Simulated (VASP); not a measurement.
# DyAs at 2 levels of theory: results, times and hardware

The system is a crystal of composition DyAs. A run at the r²SCAN level (2 atoms, 10×10×10 k mesh) finished in 45 min in VASP, with 1 MPI rank on an Intel Xeon.

Cell: 2 atoms, space group F-43m, edges of 4.608 Å, angles of 60°, 34.59 Å³ per atom. Single points with populations, run with VASP 6.6.1. Settings: spin-polarised. Hardware for each run: 1 MPI rank on an Intel Xeon.
- PBE (plane waves to 600 eV with PAW (As, Dy); 6×6×6 mesh): 3.1 min; no gap, pressure 0.1 GPa, net moment 5.00 μB
- r²SCAN (plane waves to 800 eV with PAW (As, Dy); 10×10×10 mesh): 45 min; no gap, pressure −1.2 GPa, net moment 5.00 μB

No ratio is drawn from the two times, since the runs differ in settings. The time of r²SCAN includes a first step with PBE, which took 15 min.

Each step of the r²SCAN run was launched with `mpirun -np 1 vasp_std > vasp.out`.

Each time is the wall time of a single run on a host shared with other jobs, which makes it rough. Some runs may not have reached the lowest state. The results hold for the settings shown, and need not be converged.
